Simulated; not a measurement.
# The cost of calculations on C32F16MnN9

C32F16MnN9 has 58 atoms, and is taken here with a charge of +1 and with spin multiplicity 2. A run at the PBE0-D4/def2-SVP level (829 basis functions) took 33 s, on one NVIDIA H100 GPU and 4 threads of an AMD EPYC 7R13 (Zen 3). Every run below took under a minute.

Neighbour distances: Mn–N 1.49 to 1.99 Å, C–F 1.33 Å, C–N 1.32 to 1.38 Å, C–C 1.40 to 1.46 Å. Single points, computed with an electronic-structure code. Settings: def2-SVP (829 functions); unrestricted; no search from other starts; density fitting. Each one ran with one NVIDIA H100 GPU and 4 threads of an AMD EPYC 7R13 (Zen 3).

| Method | Energy (hartree) | Wall time | Notes |
| --- | --- | --- | --- |
| PBE-D4 | −4454.36582 | 27 s | started from an earlier run |
| r²SCAN-D4 | −4456.28928 | 18 s | started from an earlier run |
| PBE0-D4 | −4454.24491 | 33 s |  |

No ratio to PBE-D4 is drawn for r²SCAN-D4 or PBE0-D4, because of different settings or a start from an earlier run.

The PBE0-D4 run was launched with `dft run in.yaml --threads 4 --pin off --events-out ev --progress --plain --max-ram 46080MiB --backend cuda --devices 0, --max-vram 37GiB`.

Times are wall-clock times, each measured once on a host shared with other jobs, which makes it rough. Other jobs may have used the GPU too. The program was a development build of December 2026, and later builds may differ in speed. The results hold for the settings shown, and need not be converged.
